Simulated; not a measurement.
# The cost of calculations on C4H4N2O

C4H4N2O (SMILES N=Cc1cnco1) has 11 atoms, and is taken here as neutral and with spin multiplicity 1. A run at the CCSD(T)/def2-SVP level (118 basis functions) needed 9.0 s, on 2 threads of an AMD EPYC 9R45 (Zen 5).

Neighbour distances include: C–O 1.34 to 1.36 Å, C–N 1.27 to 1.37 Å, C–C 1.37 to 1.45 Å, N–H 1.03 Å. Single points, computed with an electronic-structure code. Each run used 2 threads of an AMD EPYC 9R45 (Zen 5).
- MP2 (def2-TZVPP, 273 functions; 7 frozen orbitals): 4.8 s; energy −338.90076 hartree, correlation energy −1.24900 hartree
- CCSD(T) (def2-SVP, 118 functions; 7 frozen orbitals): 9.0 s; energy −338.35062 hartree, correlation energy −1.09009 hartree

No cost ratio is given, since the runs differ in settings.

Another geometry was used too. Neighbour distances include: C–O 1.33 to 1.36 Å, C–N 1.26 to 1.36 Å, C–C 1.38 to 1.45 Å, N–H 1.02 Å. Single point, run with an electronic-structure code. Settings: def2-SVP (118 functions); no search from other starts. r²SCAN-D4 took 0.91 s on 2 threads of an AMD EPYC 9R45 (Zen 5). Result: energy −339.08015 hartree.

The CCSD(T)/def2-SVP run was launched with `dft run input.yaml --threads 2 --pin off --max-ram 4350MiB --events-out events.jsonl --progress --plain --runs-dir runs`.

Times are wall-clock times, each measured once on a shared host, where other jobs can slow it. The program was a development build of December 2026, and later builds may differ in speed. Unless noted, its times include a search for a lower state from other starts. The results hold for the settings shown, and need not be converged.
